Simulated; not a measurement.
MgSi47C47 at 2 levels of theory: results, times and hardware

The system is a supercell of composition MgSi47C47 with a charge of +2 per cell. A run at the HSE06 level (95 atoms, 1×1×1 shifted k mesh) finished in 1.7 min, on 8 threads of an Intel Xeon 6975P-C (Granite Rapids). Every run below took under five minutes.

Cell: 95 atoms, edges of 10.718, 10.718 and 10.129 Å, angles of 90°, 90° and 120°, 10.61 Å³ per atom. Single points with forces, computed with an electronic-structure code. Settings: a 1×1×1 shifted k mesh; no spin polarisation. Hardware for each run: 8 threads of an Intel Xeon 6975P-C (Granite Rapids).

Method  Basis                         Gap (eV)  Largest force (eV/Å)  Wall time
r²SCAN  PAW (an earlier set), 500 eV  0.50      0.235                 9.7 s
HSE06   PAW (an earlier set), 420 eV  1.11      0.361                 1.7 min

No cost ratio is given, since the runs differ in settings.

The HSE06 run was launched with:
    dft run input.yaml --threads 8 --pin off --max-ram 19783MiB --backend cpu --events-out ev --progress --plain --runs-dir out

Times are wall-clock times, each measured once on a host shared with other jobs, which makes it rough. The times of the program are those of a development build of December 2026. Gaps lie between the cell's highest filled and lowest empty level on the k mesh. Results belong to these settings; their convergence is not shown here.
